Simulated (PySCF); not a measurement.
# C5H8N2 at 3 levels of theory: results, times and hardware

C5H8N2 (SMILES C=CN1CCC=N1) has 15 atoms, and is taken here as neutral and with spin multiplicity 1. An NMR calculation at the PBE0/pcSseg-1 level (159 basis functions) finished in 14 s in PySCF, on 1 thread of an Arm Neoverse V2.

Neighbour distances: N–N 1.34 Å, C–N 1.27 to 1.46 Å, C–C 1.33 to 1.53 Å, C–H 1.07 to 1.09 Å. NMR calculations, run with PySCF 2.14.0 (with in-house routines). Settings: density fitting. Hardware for each run: 1 thread of an Arm Neoverse V2.

| Method | Basis | Mean C shielding (ppm) | Mean H shielding (ppm) | HOMO–LUMO gap (eV) | Wall time | Notes |
| --- | --- | --- | --- | --- | --- | --- |
| KT2 | 6-311+G(2d,p) (237 functions) | 110.6 | 27.73 | 3.48 | 43 s | also field gradients and a triplet excitation |
| B97-2 | pcSseg-1 (159 functions) | 99.6 | 27.64 | 5.22 | 12 s |  |
| PBE0 | pcSseg-1 (159 functions) | 98.9 | 27.51 | 5.52 | 14 s | also field gradients |

No ratio to KT2/6-311+G(2d,p) is drawn for B97-2/pcSseg-1 or PBE0/pcSseg-1, since the runs differ in settings.

Times are wall-clock times, each measured once on a host shared with other jobs, which makes it rough. The results hold for the settings shown, and need not be converged.
